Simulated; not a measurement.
# The cost of calculations on C3H5BrN2Si

C3H5BrN2Si (SMILES [SiH3]c1nc(Br)c[nH]1) has 12 atoms, and is taken here as neutral and with spin multiplicity 1. A run at the CCSD(T)/def2-SVP level (145 basis functions) needed 3.4 min, on 2 threads of an AMD EPYC (Zen 3). Every run below took under five minutes.

Neighbour distances include: C–Br 1.88 Å, Si–C 1.87 Å, C–N 1.33 to 1.37 Å, C–C 1.38 Å. Single points, run with an electronic-structure code. Hardware for each run: 2 threads of an AMD EPYC (Zen 3).
- MP2 (def2-TZVPP, 315 functions; 19 frozen orbitals): 73 s; energy −3088.11439 hartree, correlation energy −1.27694 hartree
- CCSD(T) (def2-SVP, 145 functions; 19 frozen orbitals): 3.4 min; energy −3087.28975 hartree, correlation energy −1.12429 hartree

No cost ratio is given, since the runs differ in settings.

Another geometry was used too. Neighbour distances include: C–Br 1.87 Å, Si–C 1.88 Å, C–N 1.31 to 1.36 Å, C–C 1.37 Å. Single point, computed with an electronic-structure code. Settings: def2-SVP (145 functions); no search from other starts. r²SCAN-D4 took 16 s on 2 threads of an AMD EPYC (Zen 3). Result: energy −3089.74040 hartree, HOMO–LUMO gap 4.87 eV.

The CCSD(T)/def2-SVP run was launched with `dft run input.yaml --threads 2 --pin off --max-ram 5220MiB --events-out events.jsonl --progress --plain --runs-dir runs`.

Times are wall-clock times, each measured once on a host shared with other jobs, which makes it rough. The program was a development build of December 2026, and later builds may differ in speed. Unless noted, its times include a search for a lower state from other starts. Results belong to these settings; their convergence is not shown here.
